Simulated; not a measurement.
# How long does CCSD(T) take for CH6CaOSi?

CH6CaOSi (SMILES C[SiH2][O][CaH]) has 10 atoms, and is taken here as neutral and with spin multiplicity 1. A run at the CCSD(T)/def2-SVP level (100 basis functions) took 7.2 s, on 2 threads of an Arm Neoverse V1.

Neighbour distances include: Ca–O 2.04 Å, Si–O 1.65 Å, Si–C 1.88 Å, Ca–H 2.04 Å. Single points, computed with an electronic-structure code. Hardware for each run: 2 threads of an Arm Neoverse V1.

| Method | Basis | Energy (hartree) | Correlation energy (hartree) | HOMO–LUMO gap (eV) | Dipole (D) | Wall time | Notes |
| --- | --- | --- | --- | --- | --- | --- | --- |
| PBE0 | def2-TZVPD (210 functions) | −1083.72371 | – | 4.50 | 3.46 | 8.1 s | also forces |
| MP2 | def2-TZVPP (224 functions) | −1082.82562 | −0.76192 | – | – | 4.5 s | 12 frozen orbitals |
| CCSD(T) | def2-SVP (100 functions) | −1082.36181 | −0.62579 | – | – | 7.2 s | 12 frozen orbitals |

No ratio to PBE0/def2-TZVPD is drawn for MP2/def2-TZVPP or CCSD(T)/def2-SVP, since the runs differ in settings.

The CCSD(T)/def2-SVP run was launched with `dft run input.yaml --threads 2 --pin off --max-ram 4350MiB --events-out events.jsonl --progress --plain --runs-dir runs`.

Times are wall-clock times, each measured once on a shared host, where other jobs can slow it. The times of the program are those of a development build of December 2026. Unless noted, its times include a search for a lower state from other starts. Results belong to these settings; their convergence is not shown here.
